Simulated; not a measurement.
# Al2SiH4ClF: results and run times by method

Al2SiH4ClF has 9 atoms, and is taken here as neutral and with spin multiplicity 1. A run at the CCSD(T)/def2-SVP level (106 basis functions) needed 6.9 s, on 1 thread of an Intel Xeon 6975P-C (Granite Rapids).

Neighbour distances include: Si–Cl 2.23 Å, Al–Cl 2.59 Å, Al–Si 2.43 Å, Al–Al 2.58 Å. Single points, run with an electronic-structure code. Each one ran with 1 thread of an Intel Xeon 6975P-C (Granite Rapids).

| Method | Basis | Energy (hartree) | Correlation energy (hartree) | Wall time | Notes |
| --- | --- | --- | --- | --- | --- |
| MP2 | def2-TZVPP (255 functions) | −1334.93775 | −0.71419 | 8.1 s | 21 frozen orbitals |
| CCSD(T) | def2-SVP (106 functions) | −1334.26919 | −0.60614 | 6.9 s | 21 frozen orbitals |

No cost ratio is given, since the runs differ in settings.

The CCSD(T)/def2-SVP run was launched with `dft run input.yaml --threads 1 --pin off --max-ram 2610MiB --events-out events.jsonl --progress --plain --runs-dir runs`.

Times are wall-clock times, each measured once on a host shared with other jobs, which makes it rough. The times of the program are those of a development build of December 2026. Unless noted, its times include a search for a lower state from other starts. The results hold for the settings shown, and need not be converged.
